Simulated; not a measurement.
# Ga2H2Br2F2: results and run times by method

Ga2H2Br2F2 (SMILES [Br][GaH-]1[F+][GaH-]([Br])[F+]1) has 8 atoms, and is taken here as neutral and with spin multiplicity 1. A run at the r²SCAN-D4/def2-SVP level (166 basis functions) took 5.7 s, on 2 threads of an Arm Neoverse V1. Every run below took under ten seconds.

Neighbour distances: Ga–Br 2.25 Å, Ga–F 2.04 to 2.06 Å, Ga–H 1.51 Å. Single points, run with an electronic-structure code. Hardware for each run: 2 threads of an Arm Neoverse V1.

| Method | Basis | Energy (hartree) | HOMO–LUMO gap (eV) | Wall time | Notes |
| --- | --- | --- | --- | --- | --- |
| r²SCAN-D4 | def2-SVP (166 functions) | −9197.76492 | 6.11 | 5.7 s | no search from other starts |
| HF | STO-3G (84 functions) | −9088.56690 | – | 1.8 s |  |

No ratio is drawn from the two times, since the runs differ in settings.

The r²SCAN-D4/def2-SVP run was launched with `dft run input.yaml --threads 2 --pin off --max-ram 6090MiB --events-out events.jsonl --progress --plain --runs-dir runs`.

Each time is the wall time of a single run on a host shared with other jobs, which makes it rough. The times of the program are those of a development build of December 2026. Unless noted, its times include a search for a lower state from other starts. Results belong to these settings; their convergence is not shown here.
